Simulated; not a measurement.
# Timings for AlBSiF2: r²SCAN, MP2 and more

AlBSiF2 (SMILES F[B]1[Si][Al]1[F]) has 5 atoms, and is taken here as neutral and with spin multiplicity 1. A run at the MP2/def2-TZVPP level (177 basis functions) took 14 s, on 1 thread of an AMD EPYC (Zen 3). Every run below took under a minute.

Neighbour distances include: Al–Si 2.28 Å, Al–F 1.67 Å, B–Si 1.89 Å, Al–B 2.33 Å. Single points, run with an electronic-structure code. Each run used 1 thread of an AMD EPYC (Zen 3).

| Method | Basis | Energy (hartree) | Correlation energy (hartree) | HOMO–LUMO gap (eV) | Dipole (D) | Wall time | Notes |
| --- | --- | --- | --- | --- | --- | --- | --- |
| PBE0 | def2-TZVPD (203 functions) | −756.17987 | – | 3.41 | 0.62 | 23 s | also forces |
| MP2 | def2-TZVPP (177 functions) | −755.34622 | −0.77584 | – | – | 14 s | 13 frozen orbitals |
| CCSD(T) | def2-SVP (78 functions) | −754.74020 | −0.64129 | – | – | 9.9 s | 13 frozen orbitals |

No ratio to PBE0/def2-TZVPD is drawn for MP2/def2-TZVPP or CCSD(T)/def2-SVP, since the runs differ in settings.

Another geometry was used too. Neighbour distances include: Al–Si 2.37 Å, Al–F 1.68 Å, B–Si 1.88 Å, Al–B 2.13 Å. Single point, run with an electronic-structure code. Settings: def2-SVP (78 functions); no search from other starts. r²SCAN-D4 took 4.8 s on 1 thread of an AMD EPYC (Zen 3). Result: energy −756.01712 hartree, HOMO–LUMO gap 1.47 eV.

The MP2/def2-TZVPP run was launched with `dft run input.yaml --threads 1 --pin off --max-ram 2610MiB --events-out events.jsonl --progress --plain --runs-dir runs`.

Each time is the wall time of a single run on a host shared with other jobs, which makes it rough. The times of the program are those of a development build of December 2026. Unless noted, its times include a search for a lower state from other starts. Results belong to these settings; their convergence is not shown here.
